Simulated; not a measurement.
# Al2H4S at 6 levels of theory: results, times and hardware

Al2H4S has 7 atoms, and is taken here as neutral and with spin multiplicity 1. A run at the CCSD(T)/def2-TZVPP level (182 basis functions) finished in 21 s, on 2 threads of an Arm Neoverse V2.

Neighbour distances: Al–S 2.17 to 2.26 Å, Al–H 1.58 to 1.60 Å, H–H 0.75 Å. No bond of normal length joins Al2H2S and H2, which come within 2.34 Å. Single points, run with an electronic-structure code. Settings: def2-TZVPP (182 functions). Each one ran with 2 threads of an Arm Neoverse V2.

| Method | Energy (hartree) | Correlation energy (hartree) | HOMO–LUMO gap (eV) | Wall time | Notes |
| --- | --- | --- | --- | --- | --- |
| PBE-D4 | −885.05932 | – | – | 1.9 s |  |
| r²SCAN-D4 | −885.42044 | – | – | 4.0 s |  |
| B3LYP-D4 | −885.58724 | – | – | 2.4 s |  |
| PBE0-D4 | −885.13878 | – | 4.77 | 2.4 s |  |
| ωB97M-V | −885.44377 | – | – | 9.0 s |  |
| CCSD(T) | −884.15703 | −0.40767 | – | 21 s | 15 frozen orbitals |

On like hardware and at like settings, r²SCAN-D4 took about 2.1 times as long as PBE-D4, ωB97M-V about 4.7 times and CCSD(T) about 11 times.

The CCSD(T) run was launched with `dft run in.yaml --threads 2 --pin off --events-out ev --progress --plain --max-ram 4352MiB`.

Times are wall-clock times, each measured once on a host shared with other jobs, which makes it rough. The times of the program are those of a development build of December 2026. Unless noted, its times include a search for a lower state from other starts. Results belong to these settings; their convergence is not shown here.
